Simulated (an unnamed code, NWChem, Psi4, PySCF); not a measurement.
# Timings for SOF2: PBE, CCSD(T) and more

SOF2 (SMILES O=S(F)F) has 4 atoms, and is taken here as neutral and with spin multiplicity 3, which need not be its ground state. A run at the CCSD(T)/aug-cc-pVDZ level (96 basis functions) finished in 2.0 min in the unnamed code, on 1 thread of an Intel Xeon Platinum 8488C (Sapphire Rapids).

Neighbour distances: S–F 1.59 Å, S–O 1.42 Å. Single points, computed with the unnamed code. Settings: unrestricted.

| Method | Basis | Energy (hartree) | Correlation energy (hartree) | Wall time | Hardware | Notes |
| --- | --- | --- | --- | --- | --- | --- |
| PBE | aug-cc-pVDZ (96 functions) | −672.48127 | – | 13 s | 1 thread, Intel Xeon Platinum 8488C (Sapphire Rapids) |  |
| revPBE | aug-cc-pVDZ (96 functions) | −672.74509 | – | 11 s | 1 thread, Intel Xeon Platinum 8488C (Sapphire Rapids) |  |
| r²SCAN | aug-cc-pVDZ (96 functions) | −672.76080 | – | 14 s | 1 thread, Intel Xeon Platinum 8488C (Sapphire Rapids) |  |
| HF | aug-cc-pVDZ (96 functions) | −671.04698 | – | 14 s | 1 thread, Intel Xeon Platinum 8488C (Sapphire Rapids) |  |
| B3LYP | aug-cc-pVDZ (96 functions) | −672.90485 | – | 13 s | 1 thread, Intel Xeon Platinum 8488C (Sapphire Rapids) |  |
| PBE0 | aug-cc-pVDZ (96 functions) | −672.49334 | – | 12 s | 1 thread, Intel Xeon Platinum 8488C (Sapphire Rapids) |  |
| ωB97M-V | aug-cc-pVDZ (96 functions) | −672.80614 | – | 85 s | 1 thread, Intel Xeon Platinum 8488C (Sapphire Rapids) |  |
| PBE-QIDH | aug-cc-pVDZ (96 functions) | −672.30221 | – | 18 s | 1 thread, Intel Xeon Platinum 8488C (Sapphire Rapids) | 8 frozen orbitals |
| MP2 | aug-cc-pVDZ (96 functions) | −671.76959 | −0.72260 | 9.9 s | 1 thread, Intel Xeon Platinum 8488C (Sapphire Rapids) | 8 frozen orbitals |
| RPA@PBE | aug-cc-pVDZ (96 functions) | −672.09569 | −1.11533 | 16 s | 1 thread, Intel Xeon Platinum 8488C (Sapphire Rapids) | 8 frozen orbitals |
| CCSD(T) | aug-cc-pVDZ (96 functions) | −671.81870 | −0.77171 | 2.0 min | 1 thread, Intel Xeon Platinum 8488C (Sapphire Rapids) | 8 frozen orbitals |
| CCSDT | STO-3G (24 functions) | −662.79261 | −0.10469 | 3.3 s | 1 thread, Arm Neoverse V1 | 8 frozen orbitals |
| CCSDT(Q) | STO-3G (24 functions) | −662.79314 | −0.10522 | 4.2 s | 1 thread, Arm Neoverse V1 | 8 frozen orbitals |
| full CI | STO-3G (24 functions) | −662.79320 | – | 3.3 s | 1 thread, Arm Neoverse V1 | 8 frozen orbitals |

No ratio to PBE/aug-cc-pVDZ is drawn for the higher levels, because of different hardware or settings or searches for a lower state. MP2/aug-cc-pVDZ gives 94 % of the correlation energy of CCSD(T)/aug-cc-pVDZ. The T1 diagnostic reaches 0.063, so coupled cluster is less dependable here than usual.

The geometry is the same as above. Single points, run with Psi4 1.11. Settings: aug-cc-pVDZ (96 functions); unrestricted.

| Method | Energy (hartree) | Correlation energy (hartree) | Dipole (D) | Notes |
| --- | --- | --- | --- | --- |
| SVWN5 | −669.76053 | – | 0.91 | also forces |
| r²SCAN | −672.76084 | – | 0.97 | also forces |
| HF | −671.04698 | – | 0.66 |  |
| M06-2X | −672.76878 | – | 0.99 | also forces |
| DSD-PBEP86 | −672.14426 | – | – | 8 frozen orbitals; density fitting for correlation |
| MP2 | −671.76959 | −0.72260 | – | 8 frozen orbitals |
| MP3 | −671.77332 | −0.72634 | – | 8 frozen orbitals |
| CCSD | −671.79393 | −0.74695 | – | 8 frozen orbitals |

MP2 gives 97 % of the correlation energy of CCSD. The T1 diagnostic reaches 0.054, so coupled cluster is less dependable here than usual.

The geometry is the same as above. Single points, computed with PySCF 2.14.0. Settings: aug-cc-pVDZ (96 functions); unrestricted. Each one ran with 1 thread of an Arm Neoverse V1.

| Method | Energy (hartree) | Correlation energy (hartree) | Dipole (D) | Notes |
| --- | --- | --- | --- | --- |
| PBE | −672.48128 | – | 0.88 |  |
| r²SCAN | −672.76080 | – | 0.97 |  |
| PBE0 | −672.49334 | – | 0.96 |  |
| B2PLYP | −672.56477 | – | – | 8 frozen orbitals |
| CCSD(T) | −671.81870 | −0.77171 | – | 8 frozen orbitals |

The geometry is the same as above. Single points, computed with NWChem 7.3.0. Settings: aug-cc-pVDZ (96 functions); unrestricted.

| Method | Energy (hartree) | Correlation energy (hartree) | Dipole (D) | Notes |
| --- | --- | --- | --- | --- |
| PBE | −672.48127 | – | 0.88 |  |
| r²SCAN | −672.76077 | – | 0.97 |  |
| ωB97X | −672.82039 | – | 1.03 |  |
| B2PLYP | −672.56477 | – | – | 8 frozen orbitals |
| MP2 | −671.76959 | −0.72260 | – | 8 frozen orbitals |

The CCSD(T)/aug-cc-pVDZ (unnamed code) run was launched with `dft run in.yaml --threads 1 --pin off --max-ram 3480MiB --events-out events.jsonl --progress --plain --runs-dir runs`.

Each time is the wall time of a single run on a shared host, where other jobs can slow it. The unnamed code was a development build of December 2026, and later builds may differ in speed. Unless noted, its times include a search for a lower state from other starts. Results belong to these settings; their convergence is not shown here.
